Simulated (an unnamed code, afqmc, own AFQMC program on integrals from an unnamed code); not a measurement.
# What PBE and CCSD(T) cost for AlF

AlF has 2 atoms, and is taken here as neutral and with spin multiplicity 5, which need not be its ground state. A run at the CCSD(T)/def2-QZVPPD level (142 basis functions) took 29 s in the unnamed code, on 1 thread of an Arm Neoverse V2.

Neighbour distances: Al–F 1.72 Å. Single points, run with the unnamed code. Settings: unrestricted. Hardware for each run: 1 thread of an Arm Neoverse V2.

| Method | Basis | Energy (hartree) | Correlation energy (hartree) | Wall time | Notes |
| --- | --- | --- | --- | --- | --- |
| PBE | aug-cc-pVDZ (50 functions) | −341.69563 | – | 1.1 s |  |
| revPBE | aug-cc-pVDZ (50 functions) | −341.84575 | – | 1.6 s |  |
| B97M-V | aug-cc-pVDZ (50 functions) | −341.83093 | – | 4.5 s |  |
| r²SCAN | aug-cc-pVDZ (50 functions) | −341.87300 | – | 2.4 s |  |
| HF | aug-cc-pVDZ (50 functions) | −341.12132 | – | 0.90 s |  |
| B3LYP | aug-cc-pVDZ (50 functions) | −341.94484 | – | 1.1 s |  |
| PBE0 | aug-cc-pVDZ (50 functions) | −341.73103 | – | 1.1 s |  |
| ωB97M-V | aug-cc-pVDZ (50 functions) | −341.87898 | – | 4.9 s |  |
| B2PLYP | aug-cc-pVDZ (50 functions) | −341.74767 | – | 1.4 s | 6 frozen orbitals |
| MP2 | def2-SVPD (47 functions) | −341.58353 | −0.15702 | 0.45 s | 6 frozen orbitals; scalar-relativistic |
| RPA@PBE | aug-cc-pVDZ (50 functions) | −341.41918 | −0.31132 | 2.0 s | 6 frozen orbitals |
| CCSD(T) | aug-cc-pVDZ (50 functions) | −341.30664 | −0.18532 | 2.6 s | 6 frozen orbitals |
| CCSD(T) | def2-QZVPPD (142 functions) | −341.42793 | −0.25767 | 29 s | 6 frozen orbitals |
| CCSDT(Q) | aug-cc-pVDZ (50 functions) | −341.30706 | −0.18574 | 29 s | 6 frozen orbitals |

No ratio to PBE/aug-cc-pVDZ is drawn for the higher levels, because of different settings or searches for a lower state. CCSDT(Q)/aug-cc-pVDZ lies 0.42 millihartree below CCSD(T)/aug-cc-pVDZ.

The geometry is the same as above. Single point, computed with afqmc (an in-house AFQMC program). Settings: aug-cc-pVDZ (50 functions); unrestricted; 10 correlated electrons; integrals made beforehand. AFQMC/CISD (phaseless, with the CISD trial state; statistical error 0.16 millihartree) result: energy −341.30658 hartree.

The CCSD(T)/def2-QZVPPD run was launched with `dft run in.yaml --threads 1 --pin off --events-out ev --progress --plain --max-ram 1843MiB`.

Times are wall-clock times, each measured once on a host shared with other jobs, which makes it rough. The times of the unnamed code are those of a development build of December 2026. Unless noted, its times include a search for a lower state from other starts. Results belong to these settings; their convergence is not shown here.
